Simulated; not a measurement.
# Timings for TaN4H7: BLYP, CCSD(T) and more

TaN4H7 (SMILES [NH]=[Ta]([NH2])([NH2])[NH2]) has 12 atoms, and is taken here as neutral and with spin multiplicity 1. A run at the CCSD(T)/def2-TZVPP level (278 basis functions) needed 13 s, on one NVIDIA H100 GPU and 2 threads of an AMD EPYC 7R13 (Zen 3).

Neighbour distances: Ta–N 1.77 to 2.00 Å, N–H 1.00 to 1.01 Å. Single points, computed with an electronic-structure code. Settings: core potential. Each one ran with one NVIDIA H100 GPU and 2 threads of an AMD EPYC 7R13 (Zen 3).

| Method | Basis | Energy (hartree) | Correlation energy (hartree) | HOMO–LUMO gap (eV) | Dipole (D) | Wall time | Notes |
| --- | --- | --- | --- | --- | --- | --- | --- |
| BLYP-D4 | def2-TZVPP (278 functions) | −280.43452 | – | 4.78 | – | 3.7 s |  |
| revPBE-D4 | def2-TZVPP (278 functions) | −280.51711 | – | 4.93 | – | 8.0 s |  |
| B97M-V | def2-TZVPP (278 functions) | −280.45961 | – | 5.30 | – | 8.0 s |  |
| r²SCAN-D4 | def2-TZVPP (278 functions) | −280.40885 | – | 5.55 | 1.71 | 8.0 s | also forces |
| HSE06-D4 | def2-TZVPP (278 functions) | −280.21877 | – | 6.22 | – | 9.0 s |  |
| PBE0-D4 | def2-TZVPP (278 functions) | −280.23159 | – | 6.98 | – | 6.0 s |  |
| ωB97X-V | def2-TZVPP (278 functions) | −280.38769 | – | 11.05 | – | 4.9 s |  |
| PBE-QIDH | def2-TZVPP (278 functions) | −280.10565 | – | – | – | 5.5 s | 4 frozen orbitals |
| MP2 | def2-QZVPP (519 functions) | −279.90756 | −1.39330 | – | – | 9.5 s | 4 frozen orbitals |
| RPA@PBE | def2-TZVPP (278 functions) | −280.37054 | −1.94189 | – | – | 6.0 s | 4 frozen orbitals |
| CCSD(T) | def2-TZVPP (278 functions) | −279.84248 | −1.34038 | – | – | 13 s | 4 frozen orbitals |

No ratio to BLYP-D4/def2-TZVPP is drawn for the higher levels, because of different settings or a GPU on a shared host.

The CCSD(T)/def2-TZVPP run was launched with `dft run in.yaml --threads 2 --pin off --events-out ev --progress --plain --max-ram 32768MiB --backend cuda --devices 0, --max-vram 18GiB`.

Each time is the wall time of a single run on a shared host, where other jobs can slow it. Other jobs may have used the GPU too. The program was a development build of December 2026, and later builds may differ in speed. Unless noted, its times include a search for a lower state from other starts. Results belong to these settings; their convergence is not shown here.
